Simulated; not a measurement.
# How long does CCSD(T) take for SiH3SeO?

SiH3SeO has 6 atoms, and is taken here with a charge of −1 and with spin multiplicity 1. A run at the CCSD(T)/def2-TZVPPD level (196 basis functions) finished in 96 s, on 2 threads of an Arm Neoverse V1.

Neighbour distances: Si–Se 2.83 Å, Se–O 1.91 Å, Si–O 1.62 Å, Si–H 1.50 to 1.51 Å. Single points, run with an electronic-structure code. Settings: def2-TZVPPD (196 functions). Each run used 2 threads of an Arm Neoverse V1.
- PBE-D4: 2.9 s; energy −2767.59688 hartree
- r²SCAN-D4: 5.5 s; energy −2768.10932 hartree
- B3LYP-D4: 4.8 s; energy −2768.25773 hartree
- PBE0-D4: 4.1 s; energy −2767.69760 hartree, HOMO–LUMO gap 3.72 eV
- ωB97M-V: 15 s; energy −2768.00466 hartree
- CCSD(T) (15 frozen orbitals): 96 s; energy −2766.17909 hartree, correlation energy −0.69863 hartree

With matching settings and hardware, r²SCAN-D4 took about 1.9 times as long as PBE-D4, ωB97M-V about 5.3 times and CCSD(T) about 33 times.

The CCSD(T) run was launched with `dft run in.yaml --threads 2 --pin off --events-out ev --progress --plain --max-ram 4352MiB`.

Times are wall-clock times, each measured once on a host shared with other jobs, which makes it rough. The program was a development build of December 2026, and later builds may differ in speed. Unless noted, its times include a search for a lower state from other starts. The results hold for the settings shown, and need not be converged.
